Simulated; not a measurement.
C2H8BSi at 2 levels of theory: results, times and hardware

C2H8BSi (SMILES BCC[SiH2+]) has 12 atoms, and is taken here with a charge of +1 and with spin multiplicity 1. A run at the r²SCAN-D4/def2-SVP level (100 basis functions) finished in 1.7 s, on 2 threads of an Arm Neoverse V2.

Neighbour distances include: Si–C 1.88 Å, C–C 1.55 Å, B–C 1.56 Å, Si–H 1.46 Å. Single points, run with an electronic-structure code. Each one ran with 2 threads of an Arm Neoverse V2.

Method     Basis                     Energy (hartree)  Wall time  Notes
r²SCAN-D4  def2-SVP (100 functions)  −394.74844        1.7 s      no search from other starts
HF         STO-3G (32 functions)     −389.22179        0.12 s

No ratio is drawn from the two times, since the runs differ in settings.

The r²SCAN-D4/def2-SVP run was launched with:
    dft run input.yaml --threads 2 --pin off --max-ram 4350MiB --events-out events.jsonl --progress --plain --runs-dir runs

Each time is the wall time of a single run on a host shared with other jobs, which makes it rough. The program was a development build of December 2026, and later builds may differ in speed. Unless noted, its times include a search for a lower state from other starts. Results belong to these settings; their convergence is not shown here.
